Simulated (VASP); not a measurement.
# What PBEsol and HSE06 cost for Li16H9F7

The system is a periodic cell of composition Li16H9F7. A run at the HSE06 level (64 atoms, 1×1×1 k mesh) finished in 13 min in VASP, with 1 MPI rank on an Intel Xeon Platinum 8259CL (Cascade Lake).

Cell: 64 atoms, space group P1, edges of 8.010 Å, angles of 90°, 8.03 Å³ per atom. Single points with forces and stress, computed with VASP 6.6.1. Settings: plane waves to 520 eV with PAW (F, H, Li_sv); no spin polarisation. Each run used 1 MPI rank on an Intel Xeon Platinum 8259CL (Cascade Lake).

| Method | k mesh | Gap (eV) | Largest force (eV/Å) | Wall time | Notes |
| --- | --- | --- | --- | --- | --- |
| PBEsol | 1×1×1 shifted | 5.14 | 0.021 | 9.0 min | symmetry off |
| r²SCAN | 1×1×1 | 5.66 | 0.083 | 12 min |  |
| HSE06 | 1×1×1 | 6.22 | 0.069 | 13 min | PRECFOCK = Fast |

With matching settings and hardware, HSE06 took about 1.1 times as long as r²SCAN. The times of r²SCAN and HSE06 include a first step with PBE, which took 1.8 min and 2.0 min.

Each step of the HSE06 run was launched with `mpirun -np 1 vasp_gam > vasp.out`.

Each time is the wall time of a single run on a host shared with other jobs, which makes it rough. Gaps are read on the k mesh, which can miss the band edges. The 1×1×1 mesh is coarse, and a denser one would cost more. Results belong to these settings; their convergence is not shown here.
